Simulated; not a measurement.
What PBE and CCSD(T) cost for GePH7S

GePH7S has 10 atoms, and is taken here as neutral and with spin multiplicity 1. A run at the CCSD(T)/def2-TZVPP level (230 basis functions) needed 80 s, on 4 threads of an Arm Neoverse V2. Every run below took under five minutes.

Neighbour distances: Ge–P 2.31 Å, Ge–H 1.52 to 1.55 Å, S–H 1.34 Å, P–H 1.40 to 1.44 Å. No bond of normal length joins GePH6 and HS, which come within 2.15 Å. The geometry comes from a search for a transition state. Single points, computed with an electronic-structure code. Hardware for each run: 4 threads of an Arm Neoverse V2.

Method     Basis                       Energy (hartree)  Correlation energy (hartree)  HOMO–LUMO gap (eV)  Wall time  Notes
BLYP-D4    def2-TZVPP (230 functions)  −2820.76434       –                             –                   1.4 s
PBE-D4     def2-TZVPP (230 functions)  −2820.06388       –                             –                   1.4 s
B97M-V     def2-TZVPP (230 functions)  −2820.13574       –                             –                   7.5 s
r²SCAN-D4  def2-TZVPP (230 functions)  −2820.64994       –                             –                   3.3 s
HF         STO-3G (43 functions)       −2785.71503       –                             –                   0.15 s
B3LYP-D4   def2-TZVPP (230 functions)  −2820.81790       –                             –                   2.1 s
PBE0-D4    def2-TZVPP (230 functions)  −2820.18268       –                             4.87                2.5 s
ωB97M-V    def2-TZVPP (230 functions)  −2820.51813       –                             –                   7.0 s
PBE-QIDH   def2-TZVPP (230 functions)  −2819.67409       –                             –                   4.1 s      19 frozen orbitals
MP2        def2-QZVPP (439 functions)  −2818.64867       −0.93210                      –                   15 s       19 frozen orbitals
RPA@PBE    def2-TZVPP (230 functions)  −2818.70080       −1.11838                      –                   4.8 s      19 frozen orbitals
CCSD(T)    def2-TZVPP (230 functions)  −2818.37053       −0.71888                      –                   80 s       19 frozen orbitals

At the same numerical settings on the same kind of machine, PBE-QIDH/def2-TZVPP took about 2.8 times as long as PBE-D4/def2-TZVPP, RPA@PBE/def2-TZVPP about 3.3 times and CCSD(T)/def2-TZVPP about 55 times. No ratio to PBE-D4/def2-TZVPP is drawn for MP2/def2-QZVPP, since the runs differ in settings.

The CCSD(T)/def2-TZVPP run was launched with:
    dft run in.yaml --threads 4 --pin off --events-out ev --progress --plain --max-ram 9574MiB

Each time is the wall time of a single run on a shared host, where other jobs can slow it. The times of the program are those of a development build of December 2026. Unless noted, its times include a search for a lower state from other starts. Results belong to these settings; their convergence is not shown here.
